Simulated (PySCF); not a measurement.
# C6H8O2S: results and run times by method

C6H8O2S (SMILES C=CC1C=CS(=O)(=O)C1) has 17 atoms, and is taken here as neutral and with spin multiplicity 1. An NMR calculation at the PBE0/pcSseg-1 level (200 basis functions) finished in 33 s in PySCF, on 1 thread of an Arm Neoverse V1.

Neighbour distances: S–O 1.44 Å, C–S 1.79 to 1.83 Å, C–C 1.32 to 1.52 Å, C–H 1.07 to 1.09 Å. NMR calculations with field gradients, computed with PySCF 2.14.0 (with in-house routines). Settings: pcSseg-1 (200 functions); density fitting. Each run used 1 thread of an Arm Neoverse V1.

| Method | Mean C shielding (ppm) | Mean H shielding (ppm) | HOMO–LUMO gap (eV) | Wall time | Notes |
| --- | --- | --- | --- | --- | --- |
| OLYP | 77.0 | 26.91 | 4.66 | 90 s | also a triplet excitation and fields on a grid |
| PBE0 | 75.7 | 26.79 | 6.79 | 33 s |  |

No cost ratio is given, since the runs differ in settings.

Times are wall-clock times, each measured once on a host shared with other jobs, which makes it rough. Results belong to these settings; their convergence is not shown here.
